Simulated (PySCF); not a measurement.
# What revPBE and ωB97X-D cost for C5H8O4

C5H8O4 (SMILES COC(=O)CC(=O)OC) has 17 atoms, and is taken here as neutral and with spin multiplicity 1. An NMR calculation at the ωB97X-D/pcSseg-1 level (193 basis functions) needed 60 s in PySCF, on 1 thread of an Intel Xeon Platinum 8259CL (Cascade Lake). Every run below took under five minutes.

Neighbour distances: C–O 1.20 to 1.42 Å, C–C 1.52 Å, C–H 1.09 Å. NMR calculations, run with PySCF 2.14.0 (with in-house routines). Settings: pcSseg-1 (193 functions); density fitting. Each run used 1 thread of an Intel Xeon Platinum 8259CL (Cascade Lake).
- revPBE (continuum solvent, tetrahydrofuran): 38 s; mean C shielding 83.2 ppm, mean H shielding 27.90 ppm, HOMO–LUMO gap 5.22 eV
- ωB97X-D (continuum solvent, chloroform): 60 s; mean C shielding 84.5 ppm, mean H shielding 27.97 ppm, HOMO–LUMO gap 11.82 eV

No ratio is drawn from the two times, since the runs differ in settings.

Each time is the wall time of a single run on a shared host, where other jobs can slow it. The results hold for the settings shown, and need not be converged.
